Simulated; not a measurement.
# How long does r²SCAN take for CHClFSi2?

CHClFSi2 (SMILES F[Si](=[Si])[CH]Cl) has 6 atoms, and is taken here as neutral and with spin multiplicity 2. A run at the r²SCAN-D4/def2-SVP level (87 basis functions) needed 6.3 s, on 2 threads of an Arm Neoverse V2. Every run below took under ten seconds.

Neighbour distances include: Si–Si 2.23 Å, C–Cl 1.75 Å, Si–F 1.66 Å, Si–C 1.78 Å. Single points, run with an electronic-structure code. Settings: unrestricted. Hardware for each run: 2 threads of an Arm Neoverse V2.

| Method | Basis | Energy (hartree) | Wall time | Notes |
| --- | --- | --- | --- | --- |
| r²SCAN-D4 | def2-SVP (87 functions) | −1177.06223 | 6.3 s | no search from other starts |
| HF | STO-3G (38 functions) | −1161.66743 | 1.5 s |  |

No cost ratio is given, since the runs differ in settings. ⟨S²⟩ of the unrestricted determinant reaches 1.30, against 0.75 for a pure spin state.

The r²SCAN-D4/def2-SVP run was launched with `dft run input.yaml --threads 2 --pin off --max-ram 4350MiB --events-out events.jsonl --progress --plain --runs-dir runs`.

Times are wall-clock times, each measured once on a shared host, where other jobs can slow it. The program was a development build of December 2026, and later builds may differ in speed. Unless noted, its times include a search for a lower state from other starts. Results belong to these settings; their convergence is not shown here.
